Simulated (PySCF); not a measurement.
# C5H7B2Cl2N: results and run times by method

C5H7B2Cl2N (SMILES ClB(Cl)[BH2-][n+]1ccccc1) has 17 atoms, and is taken here as neutral and with spin multiplicity 1. An NMR calculation at the PBE0/pcSseg-1 level (219 basis functions) took 68 s in PySCF, on 1 thread of an Arm Neoverse N1. Every run below took under five minutes.

Neighbour distances include: B–Cl 1.76 to 1.79 Å, C–N 1.34 Å, B–N 1.58 Å, C–C 1.39 Å. NMR calculations, run with PySCF 2.14.0 (with in-house routines). Settings: pcSseg-1 (219 functions); density fitting. Each one ran with 1 thread of an Arm Neoverse N1.
- KT2: 84 s; mean C shielding 52.3 ppm, mean H shielding 24.77 ppm, HOMO–LUMO gap 2.97 eV
- PBE0 (continuum solvent, methanol): 68 s; mean C shielding 40.2 ppm, mean H shielding 24.49 ppm, HOMO–LUMO gap 5.57 eV

No ratio is drawn from the two times, since the runs differ in settings.

Each time is the wall time of a single run on a host shared with other jobs, which makes it rough. The results hold for the settings shown, and need not be converged.
